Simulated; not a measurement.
# The cost of calculations on CH3BrTe

CH3BrTe (SMILES C=[TeH]Br) has 6 atoms, and is taken here as neutral and with spin multiplicity 1. A run at the r²SCAN-D4/def2-SVP level (87 basis functions) took 4.2 s, on 1 thread of an Intel Xeon at 2.5 GHz (Skylake/Cascade Lake). Every run below took under ten seconds.

Neighbour distances: Te–Br 2.64 Å, C–Te 1.99 Å, Te–H 1.64 Å, C–H 1.08 Å. Single points, computed with an electronic-structure code. Hardware for each run: 1 thread of an Intel Xeon at 2.5 GHz (Skylake/Cascade Lake).

| Method | Basis | Energy (hartree) | Wall time | Notes |
| --- | --- | --- | --- | --- |
| r²SCAN-D4 | def2-SVP (87 functions) | −2881.75038 | 4.2 s | no search from other starts; core potential |
| HF | STO-3G (53 functions) | −9130.78565 | 1.5 s |  |

No ratio is drawn from the two times, since the runs differ in settings.

The r²SCAN-D4/def2-SVP run was launched with `dft run input.yaml --threads 1 --pin off --max-ram 2610MiB --events-out events.jsonl --progress --plain --runs-dir runs`.

Each time is the wall time of a single run on a shared host, where other jobs can slow it. The times of the program are those of a development build of December 2026. Unless noted, its times include a search for a lower state from other starts. The results hold for the settings shown, and need not be converged.
